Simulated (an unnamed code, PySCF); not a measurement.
# The cost of calculations on CH3FO2Si

CH3FO2Si (SMILES O=CO[SiH2]F) has 8 atoms, and is taken here as neutral and with spin multiplicity 1. A run at the CCSD(T)/def2-TZVPP level (208 basis functions) finished in 96 s in the unnamed code, on 2 threads of an Arm Neoverse V2.

Neighbour distances include: Si–F 1.59 Å, Si–O 1.67 Å, C–O 1.19 to 1.34 Å, Si–H 1.47 Å. Single points, computed with the unnamed code. Each one ran with 2 threads of an Arm Neoverse V2.

| Method | Basis | Energy (hartree) | Correlation energy (hartree) | HOMO–LUMO gap (eV) | Dipole (D) | Wall time | Notes |
| --- | --- | --- | --- | --- | --- | --- | --- |
| LDA | def2-TZVPP (208 functions) | −576.71742 | – | 5.15 | – | 1.1 s |  |
| revPBE-D4 | def2-TZVPP (208 functions) | −579.79976 | – | 5.29 | – | 1.9 s |  |
| B97M-V | def2-TZVPP (208 functions) | −579.78584 | – | 6.11 | – | 10 s |  |
| r²SCAN-D4 | def2-TZVPP (208 functions) | −579.78244 | – | 5.89 | 2.23 | 4.8 s | also forces |
| HSE06-D4 | def2-TZVPP (208 functions) | −579.50062 | – | 7.29 | – | 2.8 s |  |
| LC-ωPBE | def2-TZVPP (208 functions) | −579.67884 | – | 13.36 | – | 2.5 s |  |
| PBE0-D4 | def2-TZVPP (208 functions) | −579.52012 | – | 8.09 | – | 2.6 s |  |
| B2PLYP | def2-TZVPP (208 functions) | −579.64664 | – | – | – | 4.9 s | 9 frozen orbitals |
| MP2 | def2-QZVPP (388 functions) | −579.06301 | −1.06487 | – | – | 16 s | 9 frozen orbitals |
| RPA@PBE | def2-TZVPP (208 functions) | −579.43660 | −1.53166 | – | – | 4.5 s | 9 frozen orbitals |
| CCSD(T) | def2-TZVPP (208 functions) | −579.01163 | −1.03669 | – | – | 96 s | 9 frozen orbitals |

At the same numerical settings on the same kind of machine, B2PLYP/def2-TZVPP took about 4.2 times as long as LDA/def2-TZVPP, RPA@PBE/def2-TZVPP about 3.9 times and CCSD(T)/def2-TZVPP about 83 times. No ratio to LDA/def2-TZVPP is drawn for r²SCAN-D4/def2-TZVPP or MP2/def2-QZVPP, since the runs differ in settings.

Another geometry was used too. Neighbour distances include: Si–F 1.61 Å, Si–O 1.71 Å, C–O 1.20 to 1.33 Å, Si–H 1.48 Å. NMR calculations, computed with PySCF 2.14.0 (with in-house routines). Settings: pcSseg-2 (229 functions); density fitting. Hardware for each run: 1 thread of an Arm Neoverse N1.

| Method | Mean C shielding (ppm) | Mean H shielding (ppm) | HOMO–LUMO gap (eV) |
| --- | --- | --- | --- |
| PBE | 11.9 | 24.61 | 5.40 |
| B3LYP | 8.6 | 25.07 | 7.70 |

The CCSD(T)/def2-TZVPP run was launched with `dft run in.yaml --threads 2 --pin off --events-out ev --progress --plain --max-ram 4352MiB`.

Times are wall-clock times, each measured once on a host shared with other jobs, which makes it rough. The unnamed code was a development build of December 2026, and later builds may differ in speed. Unless noted, its times include a search for a lower state from other starts. Results belong to these settings; their convergence is not shown here.
